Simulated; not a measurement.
# How long does CCSD(T) take for C6H8N2?

C6H8N2 (SMILES N#CC1=NCCCC1) has 16 atoms, and is taken here as neutral and with spin multiplicity 1. A run at the CCSD(T)/def2-SVP level (152 basis functions) finished in 45 s, on 4 threads of an Arm Neoverse V1.

Neighbour distances: C–N 1.16 to 1.45 Å, C–C 1.45 to 1.53 Å, C–H 1.10 to 1.11 Å. Single points, run with an electronic-structure code. Each run used 4 threads of an Arm Neoverse V1.

| Method | Basis | Energy (hartree) | Correlation energy (hartree) | Wall time | Notes |
| --- | --- | --- | --- | --- | --- |
| MP2 | def2-TZVPP (360 functions) | −342.22803 | −1.36321 | 13 s | 8 frozen orbitals |
| CCSD(T) | def2-SVP (152 functions) | −341.71130 | −1.22658 | 45 s | 8 frozen orbitals |

No cost ratio is given, since the runs differ in settings.

Another geometry was used too. Neighbour distances: C–N 1.15 to 1.43 Å, C–C 1.43 to 1.53 Å, C–H 1.09 to 1.10 Å. Single point, run with an electronic-structure code. Settings: def2-SVP (152 functions); no search from other starts. r²SCAN-D4 took 2.2 s on 4 threads of an Arm Neoverse V1. Result: energy −342.46883 hartree.

The CCSD(T)/def2-SVP run was launched with `dft run input.yaml --threads 4 --pin off --max-ram 8700MiB --events-out events.jsonl --progress --plain --runs-dir runs`.

Times are wall-clock times, each measured once on a shared host, where other jobs can slow it. The times of the program are those of a development build of December 2026. Unless noted, its times include a search for a lower state from other starts. Results belong to these settings; their convergence is not shown here.
